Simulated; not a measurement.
# What HF and r²SCAN cost for C6H8F2

C6H8F2 (SMILES FC1C2CC(C2)C1F) has 16 atoms, and is taken here as neutral and with spin multiplicity 1. A run at the r²SCAN-D4/def2-SVP level (152 basis functions) took 2.4 s, on 4 threads of an Arm Neoverse V1. Every run below took under ten seconds.

Neighbour distances: C–F 1.37 Å, C–C 1.53 to 1.56 Å, C–H 1.08 to 1.10 Å. Single points, computed with an electronic-structure code. Each run used 4 threads of an Arm Neoverse V1.

| Method | Basis | Energy (hartree) | Wall time | Notes |
| --- | --- | --- | --- | --- |
| r²SCAN-D4 | def2-SVP (152 functions) | −432.54544 | 2.4 s | no search from other starts |
| HF | STO-3G (48 functions) | −425.16301 | 0.24 s |  |

No cost ratio is given, since the runs differ in settings.

The r²SCAN-D4/def2-SVP run was launched with `dft run input.yaml --threads 4 --pin off --max-ram 7830MiB --events-out events.jsonl --progress --plain --runs-dir runs`.

Each time is the wall time of a single run on a host shared with other jobs, which makes it rough. The times of the program are those of a development build of December 2026. Unless noted, its times include a search for a lower state from other starts. Results belong to these settings; their convergence is not shown here.
